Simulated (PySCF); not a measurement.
C7H7FS: results and run times by method

C7H7FS (SMILES CSc1ccccc1F) has 16 atoms, and is taken here as neutral and with spin multiplicity 1. An NMR calculation at the PBE0/pcSseg-1 level (195 basis functions) finished in 83 s in PySCF, on 1 thread of an Intel Xeon at 2.5 GHz. Every run below took under five minutes.

Neighbour distances: C–S 1.78 to 1.82 Å, C–F 1.35 Å, C–C 1.38 to 1.39 Å, C–H 1.08 to 1.09 Å. NMR calculation, run with PySCF 2.14.0 (with in-house routines). Settings: pcSseg-1 (195 functions); density fitting. PBE0 took 83 s on 1 thread of an Intel Xeon at 2.5 GHz. Result: mean C shielding 64.2 ppm, mean H shielding 26.38 ppm, HOMO–LUMO gap 5.75 eV.

Another geometry was used too. Neighbour distances: C–S 1.77 to 1.82 Å, C–F 1.35 Å, C–C 1.38 to 1.39 Å, C–H 1.08 to 1.09 Å. NMR calculation, run with PySCF 2.14.0 (with in-house routines). Settings: pcSseg-1 (195 functions); density fitting; continuum solvent, methanol. KT2 took 39 s on 1 thread of an Intel Xeon at 2.7 GHz. Result: mean C shielding 73.1 ppm, mean H shielding 26.25 ppm, HOMO–LUMO gap 3.92 eV.

Each time is the wall time of a single run on a shared host, where other jobs can slow it. Results belong to these settings; their convergence is not shown here.
